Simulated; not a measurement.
# CH5BS2 at 12 levels of theory: results, times and hardware

CH5BS2 has 9 atoms, and is taken here as neutral and with spin multiplicity 1. A run at the CCSD(T)/def2-TZVPP level (216 basis functions) took 37 s, on 4 threads of an Arm Neoverse V2. Every run below took under a minute.

Neighbour distances: B–S 1.61 Å, B–C 1.52 Å, S–H 1.34 Å, C–H 1.09 Å. No bond of normal length joins CH3BS and H2S, which come within 2.92 Å. The geometry need not be a minimum. Single points, run with an electronic-structure code. Each one ran with 4 threads of an Arm Neoverse V2.

| Method | Basis | Energy (hartree) | Correlation energy (hartree) | HOMO–LUMO gap (eV) | Wall time | Notes |
| --- | --- | --- | --- | --- | --- | --- |
| BLYP-D4 | def2-TZVPP (216 functions) | −862.40404 | – | – | 1.2 s |  |
| PBE-D4 | def2-TZVPP (216 functions) | −861.99100 | – | – | 1.1 s |  |
| B97M-V | def2-TZVPP (216 functions) | −862.24587 | – | – | 5.0 s |  |
| r²SCAN-D4 | def2-TZVPP (216 functions) | −862.33378 | – | – | 2.2 s |  |
| HF | STO-3G (33 functions) | −851.02868 | – | – | 0.10 s |  |
| B3LYP-D4 | def2-TZVPP (216 functions) | −862.48818 | – | – | 1.5 s |  |
| PBE0-D4 | def2-TZVPP (216 functions) | −862.06832 | – | 6.91 | 1.7 s |  |
| ωB97M-V | def2-TZVPP (216 functions) | −862.34489 | – | – | 4.6 s |  |
| PBE-QIDH | def2-TZVPP (216 functions) | −861.88183 | – | – | 3.0 s | 12 frozen orbitals |
| MP2 | def2-QZVPP (404 functions) | −861.31531 | −0.67839 | – | 9.5 s | 12 frozen orbitals |
| RPA@PBE | def2-TZVPP (216 functions) | −861.65743 | −1.08835 | – | 2.5 s | 12 frozen orbitals |
| CCSD(T) | def2-TZVPP (216 functions) | −861.32754 | −0.71567 | – | 37 s | 12 frozen orbitals |

At the same numerical settings on the same kind of machine, PBE-QIDH/def2-TZVPP took about 2.6 times as long as PBE-D4/def2-TZVPP, RPA@PBE/def2-TZVPP about 2.2 times and CCSD(T)/def2-TZVPP about 32 times. No ratio to PBE-D4/def2-TZVPP is drawn for MP2/def2-QZVPP, since the runs differ in settings.

The CCSD(T)/def2-TZVPP run was launched with `dft run in.yaml --threads 4 --pin off --events-out ev --progress --plain --max-ram 9574MiB`.

Times are wall-clock times, each measured once on a shared host, where other jobs can slow it. The program was a development build of December 2026, and later builds may differ in speed. Unless noted, its times include a search for a lower state from other starts. The results hold for the settings shown, and need not be converged.
